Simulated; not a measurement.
# Timings for Si30C32Bi: PBEsol and HSE06

The system is a supercell of composition Si30C32Bi. A run at the HSE06 level (63 atoms, 1×1×1 shifted k mesh) finished in 33 s, on one NVIDIA GB300 GPU and 8 threads of an Arm Neoverse V2. Every run below took under a minute.

Cell: 63 atoms, edges of 8.714 Å, angles of 90°, 10.50 Å³ per atom. Single point with forces, populations and analysis of states, computed with an electronic-structure code. Settings: plane waves to 420 eV with PAW; a 1×1×1 shifted k mesh; spin-polarised; symmetry off. HSE06 took 33 s on one NVIDIA GB300 GPU and 8 threads of an Arm Neoverse V2. Result: largest force 0.546 eV/Å.

At one k point in this cell, the results of HSE06 may be off. The forces show that the atoms are well away from equilibrium.

Starting cell: 63 atoms, edges of 8.714 Å, angles of 90°, 10.50 Å³ per atom. Its atoms' positions may differ from those above. Relaxation of the atoms, run with an electronic-structure code. Further output: populations. Settings: plane waves to 420 eV with PAW; a 1×1×1 shifted k mesh; spin-polarised; symmetry off. PBEsol took 11 s on one NVIDIA H100 GPU and 4 threads of an AMD EPYC 7R13 (Zen 3). Result: gap 0.55 eV, net moment 1.00 μB.

The HSE06 run was launched with `dft run in.yaml --threads 8 --pin off --max-ram 118750MiB --runs-dir r --events-out ev --progress --plain --backend cuda --devices 0,`.

Each time is the wall time of a single run on a host shared with other jobs, which makes it rough. Other jobs may have used the GPU too. The program was a development build of December 2026, and later builds may differ in speed. With spin, its times can include a search for a lower state. Gaps lie between the cell's highest filled and lowest empty level on the k mesh. The 1×1×1 mesh is coarse, and a denser one would cost more. Some runs may not have reached the lowest state. The results hold for the settings shown, and need not be converged.
